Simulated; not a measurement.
# AlSiH4OClF at 2 levels of theory: results, times and hardware

AlSiH4OClF (SMILES [OH2+][Al-]([F])([SiH2+])[Cl]) has 9 atoms, and is taken here with a charge of +1 and with spin multiplicity 1. A run at the r²SCAN-D4/def2-SVP level (102 basis functions) needed 6.3 s, on 1 thread of an Intel Xeon at 2.5 GHz (Skylake/Cascade Lake). Every run below took under ten seconds.

Neighbour distances include: Al–Cl 2.01 Å, Al–Si 2.50 Å, Al–F 1.65 Å, Al–O 1.90 Å. Single points, run with an electronic-structure code. Hardware for each run: 1 thread of an Intel Xeon at 2.5 GHz (Skylake/Cascade Lake).
- r²SCAN-D4 (def2-SVP, 102 functions; no search from other starts): 6.3 s; energy −1168.85332 hartree, HOMO–LUMO gap 3.00 eV
- HF (STO-3G, 41 functions): 1.2 s; energy −1153.39003 hartree

No cost ratio is given, since the runs differ in settings.

The r²SCAN-D4/def2-SVP run was launched with `dft run input.yaml --threads 1 --pin off --max-ram 2610MiB --events-out events.jsonl --progress --plain --runs-dir runs`.

Times are wall-clock times, each measured once on a shared host, where other jobs can slow it. The program was a development build of December 2026, and later builds may differ in speed. Unless noted, its times include a search for a lower state from other starts. Results belong to these settings; their convergence is not shown here.
